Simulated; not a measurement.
Timings for In2SbS3I: PBE and r²SCAN

The system is a crystal of composition In2SbS3I. A run at the r²SCAN level (14 atoms, 6×6×2 k mesh) finished in 2.1 min, on 1 thread of an Arm Neoverse V1.

Starting cell: 14 atoms, space group P4/nmm, edges of 5.000, 5.000 and 15.080 Å, angles of 90°, 26.93 Å³ per atom. Relaxation of cell and atoms, run with an electronic-structure code. Settings: plane waves to 420 eV with PAW; a 3×3×1 k mesh; no spin polarisation. PBE took 2.4 min on 1 thread of an Arm Neoverse V1. Result: relaxed volume 30.22 Å³/atom, no gap.

Another cell: 14 atoms, space group P4/nmm, edges of 5.248, 5.248 and 15.596 Å, angles of 90°, 30.68 Å³ per atom. Single point with forces and stress, computed with an electronic-structure code. Settings: plane waves to 500 eV with PAW; a 6×6×2 k mesh; no spin polarisation. r²SCAN took 2.1 min on 1 thread of an Arm Neoverse V1. Result: no gap, pressure −1.2 GPa, largest force 0.161 eV/Å.

The r²SCAN run was launched with:
    dft run input.yaml --threads 1 --pin off --max-ram 2560MiB --backend cpu --events-out ev --progress --plain --runs-dir out

Times are wall-clock times, each measured once on a shared host, where other jobs can slow it. The times of the program are those of a development build of December 2026. Results belong to these settings; their convergence is not shown here.
